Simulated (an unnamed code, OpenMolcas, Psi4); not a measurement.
# How long does CCSD(T) take for GeSiH5Cl?

GeSiH5Cl (SMILES [SiH3][GeH2][Cl]) has 8 atoms, and is taken here as neutral and with spin multiplicity 3, which need not be its ground state. A run at the CCSD(T)/def2-SVP level (93 basis functions) needed 52 s in the unnamed code, on 1 thread of an AMD EPYC 9R45 (Zen 5). Every run below took under ten minutes.

Neighbour distances: Ge–Cl 2.17 Å, Ge–Si 2.38 Å, Ge–H 1.54 Å, Si–H 1.48 to 1.49 Å. Single points, run with the unnamed code. Settings: def2-SVP (93 functions); unrestricted. Hardware for each run: 1 thread of an AMD EPYC 9R45 (Zen 5).

| Method | Energy (hartree) | Correlation energy (hartree) | Wall time | Notes |
| --- | --- | --- | --- | --- |
| PBE | −2828.37022 | – | 8.4 s |  |
| revPBE | −2828.73058 | – | 8.4 s |  |
| r²SCAN | −2828.97170 | – | 18 s |  |
| HF | −2826.01673 | – | 11 s |  |
| B3LYP | −2829.11102 | – | 11 s |  |
| HSE06 | −2828.47525 | – | 13 s |  |
| PBE0 | −2828.48890 | – | 11 s |  |
| B2PLYP | −2828.35460 | – | 12 s | 19 frozen orbitals |
| MP2 | −2826.48215 | −0.46542 | 9.9 s | 19 frozen orbitals |
| RPA@PBE | −2826.78470 | −0.82012 | 14 s | 19 frozen orbitals |
| CCSD(T) | −2826.54501 | −0.52827 | 52 s | 19 frozen orbitals |

No ratio to PBE is drawn for the higher levels, because of different settings or searches for a lower state. MP2 gives 88 % of the correlation energy of CCSD(T).

The geometry is the same as above. Single points, computed with Psi4 1.11. Settings: def2-SVP (93 functions); unrestricted.

| Method | Energy (hartree) | Correlation energy (hartree) | Dipole (D) | Hardware | Notes |
| --- | --- | --- | --- | --- | --- |
| PBE | −2828.37022 | – | 0.79 | 1 thread, AMD EPYC 7R43 (Zen 3) |  |
| r²SCAN | −2828.97142 | – | 1.05 | 1 thread, AMD EPYC 7R43 (Zen 3) | also forces |
| HF | −2826.01673 | – | 2.68 | 1 thread, Intel Xeon Platinum 8259CL (Cascade Lake) | also forces |
| ωB97M-V | −2828.83776 | – | 1.25 | 1 thread, AMD EPYC 7R43 (Zen 3) |  |
| B2PLYP | −2828.35460 | – | – | 1 thread, AMD EPYC 7R43 (Zen 3) | 19 frozen orbitals; density fitting for correlation |
| MP2 | −2826.48215 | −0.46542 | – | 1 thread, Intel Xeon Platinum 8259CL (Cascade Lake) | 19 frozen orbitals |
| MP3 | −2826.51009 | −0.49335 | – | 1 thread, Intel Xeon 6975P-C (Granite Rapids) | 19 frozen orbitals |
| CCSD | −2826.52872 | −0.51199 | – | 1 thread, Intel Xeon Platinum 8259CL (Cascade Lake) | 19 frozen orbitals |

MP2 gives 91 % of the correlation energy of CCSD. The T1 diagnostic reaches 0.052, so coupled cluster is less dependable here than usual.

The geometry is the same as above. Single points, computed with OpenMolcas 26.06. Settings: def2-SVP (93 functions). Each run used 1 thread of an AMD EPYC 7R43 (Zen 3).

| Method | Energy (hartree) | Dipole (D) | Notes |
| --- | --- | --- | --- |
| PBE | −2828.37022 | 0.79 | unrestricted |
| r²SCAN | −2828.97163 | 1.05 | unrestricted |
| HF | −2826.01673 | 2.68 | unrestricted |
| B3LYP | −2829.11102 | 0.91 | unrestricted |
| CCSD(T) | −2826.54495 | – | 19 frozen orbitals; restricted open-shell |

The CCSD(T) (unnamed code) run was launched with `dft run job.yaml --threads 1 --pin off --max-ram 3480MiB --events-out events.jsonl --progress --plain --runs-dir runs`.

Times are wall-clock times, each measured once on a shared host, where other jobs can slow it. The unnamed code was a development build of December 2026, and later builds may differ in speed. Unless noted, its times include a search for a lower state from other starts. The results hold for the settings shown, and need not be converged.
